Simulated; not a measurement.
# Timings for C10H2F12MoO6: PBE, PBE0 and more

C10H2F12MoO6 has 31 atoms, and is taken here as neutral and with spin multiplicity 3, which need not be its ground state. A run at the PBE0-D4/def2-TZVP level (920 basis functions) finished in 23 s, on one NVIDIA H100 GPU and 2 threads of an AMD EPYC 7R13 (Zen 3). Every run below took under a minute.

Neighbour distances include: Mo–O 1.68 to 2.25 Å, C–F 1.33 to 1.34 Å, C–O 1.25 to 1.28 Å, C–C 1.39 to 1.54 Å. Single points, computed with an electronic-structure code. Settings: def2-TZVP (920 functions); unrestricted; no search from other starts; density fitting; core potential. Each one ran with one NVIDIA H100 GPU and 2 threads of an AMD EPYC 7R13 (Zen 3).

| Method | Energy (hartree) | Wall time | Notes |
| --- | --- | --- | --- |
| PBE-D4 | −2099.00302 | 18 s | started from an earlier run |
| r²SCAN-D4 | −2100.11394 | 20 s | started from an earlier run |
| PBE0-D4 | −2098.88782 | 23 s |  |

No ratio to PBE-D4 is drawn for r²SCAN-D4 or PBE0-D4, because of different settings or a start from an earlier run.

The PBE0-D4 run was launched with `dft run in.yaml --threads 2 --pin off --events-out ev --progress --plain --max-ram 32768MiB --backend cuda --devices 0, --max-vram 18GiB`.

Each time is the wall time of a single run on a shared host, where other jobs can slow it. Other jobs may have used the GPU too. The program was a development build of December 2026, and later builds may differ in speed. The results hold for the settings shown, and need not be converged.
